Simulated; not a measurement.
# What HF and r²SCAN cost for Al2NH3F

Al2NH3F has 7 atoms, and is taken here with a charge of +1 and with spin multiplicity 1. A run at the r²SCAN-D4/def2-SVP level (79 basis functions) took 4.8 s, on 1 thread of an AMD EPYC (Zen 3). Every run below took under ten seconds.

Neighbour distances include: Al–Al 2.68 Å, Al–F 1.71 to 1.93 Å, Al–N 1.77 Å, Al–H 1.52 Å. Single points, computed with an electronic-structure code. Each one ran with 1 thread of an AMD EPYC (Zen 3).
- r²SCAN-D4 (def2-SVP, 79 functions; no search from other starts): 4.8 s; energy −640.68128 hartree, HOMO–LUMO gap 2.96 eV
- HF (STO-3G, 31 functions): 0.50 s; energy −631.50504 hartree

No ratio is drawn from the two times, since the runs differ in settings.

The r²SCAN-D4/def2-SVP run was launched with `dft run input.yaml --threads 1 --pin off --max-ram 2610MiB --events-out events.jsonl --progress --plain --runs-dir runs`.

Each time is the wall time of a single run on a shared host, where other jobs can slow it. The program was a development build of December 2026, and later builds may differ in speed. Unless noted, its times include a search for a lower state from other starts. Results belong to these settings; their convergence is not shown here.
